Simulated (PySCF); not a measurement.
# The cost of calculations on SiNH3F4

SiNH3F4 has 9 atoms, and is taken here as neutral and with spin multiplicity 1. A run at the CCSD(T)/def2-SVP level (103 basis functions) took 99 s in PySCF, on 2 threads of an Intel Xeon Platinum 8259CL (Cascade Lake). Every run below took under five minutes.

Neighbour distances: Si–F 1.57 to 2.07 Å, Si–N 1.80 Å, N–H 1.01 Å. No bond of normal length joins SiNH2F4 and H, which come within 1.14 Å. The geometry comes from a search for a transition state. Single points, run with PySCF 2.14.0. Settings: density fitting. Each run used 2 threads of an Intel Xeon Platinum 8259CL (Cascade Lake).

| Method | Basis | Energy (hartree) | Correlation energy (hartree) | HOMO–LUMO gap (eV) | Dipole (D) | Wall time | Notes |
| --- | --- | --- | --- | --- | --- | --- | --- |
| PBE-D4 | def2-TZVPP (239 functions) | −745.29087 | – | 7.36 | 4.29 | 23 s |  |
| SVWN5 | def2-TZVPP (239 functions) | −741.76898 | – | 7.46 | 4.38 | 16 s |  |
| r²SCAN-D4 | def2-TZVPP (239 functions) | −745.66994 | – | 8.50 | 4.37 | 38 s |  |
| B3LYP-D4 | def2-TZVPP (239 functions) | −745.90922 | – | 9.27 | 4.43 | 16 s |  |
| PBE0-D4 | def2-TZVPP (239 functions) | −745.31845 | – | 9.93 | 4.44 | 16 s |  |
| ωB97M-V | def2-TZVPP (239 functions) | −745.74916 | – | 13.74 | 4.42 | 88 s |  |
| PBE-QIDH | def2-TZVPP (239 functions) | −745.18501 | – | – | – | 17 s | 10 frozen orbitals |
| MP2 | def2-TZVPP (239 functions) | −744.69355 | −1.36308 | – | – | 5.1 s | 10 frozen orbitals |
| CCSD(T) | def2-SVP (103 functions) | −743.69319 | −1.06867 | – | – | 99 s | 10 frozen orbitals |

At the same numerical settings on the same kind of machine, ωB97M-V/def2-TZVPP took about 3.8 times as long as PBE-D4/def2-TZVPP, PBE-QIDH/def2-TZVPP about 0.71 times and MP2/def2-TZVPP about 0.22 times. A ratio under one can come from fewer iterations or a quieter host. No ratio to PBE-D4/def2-TZVPP is drawn for CCSD(T)/def2-SVP, since the runs differ in settings.

The CCSD(T)/def2-SVP run was launched with `python input.py`.

Each time is the wall time of a single run on a shared host, where other jobs can slow it. Results belong to these settings; their convergence is not shown here.
